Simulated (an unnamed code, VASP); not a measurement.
# The cost of calculations on Cu2CdGeSe4

The system is a crystal of composition Cu2CdGeSe4. A relaxation of cell and atoms at the r²SCAN+rVV10 level (8 atoms, 6×6×6 k mesh) needed 5.2 h in VASP, with 1 MPI rank on an Intel Xeon.

Starting cell: 8 atoms, space group I-4, edges of 6.951 Å, angles of 132°, 132° and 70.2°, 22.69 Å³ per atom. Relaxation of cell and atoms, run with VASP 6.6.1. Settings: plane waves to 660 eV with PAW (Cd, Cu, Ge_d, Se); a 6×6×6 k mesh; no spin polarisation. r²SCAN+rVV10 took 5.2 h with 1 MPI rank on an Intel Xeon. Result: relaxed volume 22.92 Å³/atom, gap 0.16 eV.

The time of r²SCAN+rVV10 includes a first relaxation with PBE, which took 1.7 h.

Starting cell: 8 atoms, space group P1, edges of 6.969, 6.996 and 7.002 Å, angles of 132.9°, 132.1° and 70.3°, 22.62 Å³ per atom. Relaxation of cell and atoms, run with the unnamed code. Settings: plane waves to 420 eV with PAW; a 4×4×4 k mesh; no spin polarisation; PBEsol. Result: relaxed volume 22.70 Å³/atom, no gap.

Each step of the r²SCAN+rVV10 run was launched with `mpirun -np 1 vasp_std > vasp.out`.

Each time is the wall time of a single run on a host shared with other jobs, which makes it rough. Gaps are read on the k mesh, which can miss the band edges. Results belong to these settings; their convergence is not shown here.
